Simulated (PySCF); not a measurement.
# CF3I at 2 levels of theory: results, times and hardware

CF3I has 5 atoms, and is taken here with a charge of −1 and with spin multiplicity 2. A run at the HSE06/ma-def2-TZVP level (194 basis functions) took 33 s in PySCF, on 1 thread of an Arm Neoverse N1. Every run below took under a minute.

Neighbour distances: C–I 2.16 Å, C–F 1.32 Å. Single points, run with PySCF 2.14.0 (with in-house routines). Settings: ma-def2-TZVP (194 functions); unrestricted; density fitting; core potential. Each run used 1 thread of an Arm Neoverse N1.
- HSE06: 33 s; energy −635.21261 hartree
- PBE0-D3(BJ): 22 s; energy −635.18582 hartree

The highest filled level lies above zero in at least one run, where the extra charge is then held only by the finite basis.

Times are wall-clock times, each measured once on a shared host, where other jobs can slow it. The results hold for the settings shown, and need not be converged.
